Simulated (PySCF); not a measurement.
# C6H8O2S at 2 levels of theory: results, times and hardware

C6H8O2S (SMILES C#CC=C(OC)S(C)=O) has 17 atoms, and is taken here as neutral and with spin multiplicity 1. An NMR calculation at the PBE0/pcSseg-1 level (200 basis functions) finished in 39 s in PySCF, on 1 thread of an Intel Xeon Platinum 8488C (Sapphire Rapids). Every run below took under five minutes.

Neighbour distances include: S–O 1.46 Å, C–S 1.84 to 1.85 Å, C–O 1.35 to 1.41 Å, C–C 1.20 to 1.40 Å. NMR calculations, computed with PySCF 2.14.0 (with in-house routines). Settings: density fitting. Hardware for each run: 1 thread of an Intel Xeon Platinum 8488C (Sapphire Rapids).

| Method | Basis | Mean C shielding (ppm) | Mean H shielding (ppm) | HOMO–LUMO gap (eV) | Wall time | Notes |
| --- | --- | --- | --- | --- | --- | --- |
| PBE0 | pcSseg-1 (200 functions) | 92.7 | 28.26 | 5.52 | 39 s | also field gradients |
| mPW1PW91 | 6-311G** (218 functions) | 96.9 | 28.52 | 5.62 | 86 s | continuum solvent, dimethylsulfoxide |

No ratio is drawn from the two times, since the runs differ in settings.

Each time is the wall time of a single run on a shared host, where other jobs can slow it. Results belong to these settings; their convergence is not shown here.
